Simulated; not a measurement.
# AgSbO3 at 5 levels of theory: results, times and hardware

The system is a crystal of composition AgSbO3. A run at the HSE06 level (20 atoms, 4×4×4 k mesh) needed 4.3 min, on one NVIDIA H100 GPU and 2 threads of an AMD EPYC 7R13 (Zen 3). Every run below took under ten minutes.

Cell: 20 atoms, space group Fd-3m, edges of 7.273 Å, angles of 60°, 13.60 Å³ per atom. Single points with forces, stress and bands on a path, computed with an electronic-structure code. Settings: a 4×4×4 k mesh; no spin polarisation. Each run used one NVIDIA H100 GPU and 2 threads of an AMD EPYC 7R13 (Zen 3).

| Method | Basis | Gap (eV) | Pressure (GPa) | Largest force (eV/Å) | Wall time | Notes |
| --- | --- | --- | --- | --- | --- | --- |
| PBE | PAW, 420 eV | 0.42 | 6.7 | 0.350 | 23 s | also fields on a grid |
| r²SCAN | PAW, 500 eV | 0.95 | 0.0 | 0.000 | 19 s |  |
| HSE06 | PAW, 420 eV | 2.11 | −0.2 | 0.173 | 4.3 min |  |
| PBE0 | PAW, 420 eV | 2.82 | −0.4 | 0.174 | 4.6 min |  |

No ratio to PBE is drawn for r²SCAN, HSE06 or PBE0, since the runs differ in settings. The gap is 1.69 eV wider with HSE06 than with PBE.

Starting cell: 20 atoms, space group Fd-3m, edges of 7.370 Å, angles of 60°, 14.16 Å³ per atom. Relaxations of cell and atoms, run with an electronic-structure code. Settings: a 6×6×6 k mesh; no spin polarisation. Each one ran with 1 thread of an Arm Neoverse V1.

| Method | Basis | Relaxed volume (Å³/atom) | Gap (eV) | Wall time |
| --- | --- | --- | --- | --- |
| PBE-D3(BJ) | PAW, 420 eV | 13.87 | 0.21 | 4.7 min |
| r²SCAN | PAW, 500 eV | 13.60 | 0.95 | 6.5 min |

No ratio is drawn from the two times, since the runs differ in settings.

The r²SCAN (relaxation) run was launched with `dft run input.yaml --threads 1 --pin off --max-ram 2560MiB --backend cpu --events-out ev --progress --plain --runs-dir out`.

Times are wall-clock times, each measured once on a host shared with other jobs, which makes it rough. Other jobs may have used the GPU too. The times of the program are those of a development build of December 2026. Gaps are read on the k mesh, which can miss the band edges. The results hold for the settings shown, and need not be converged.
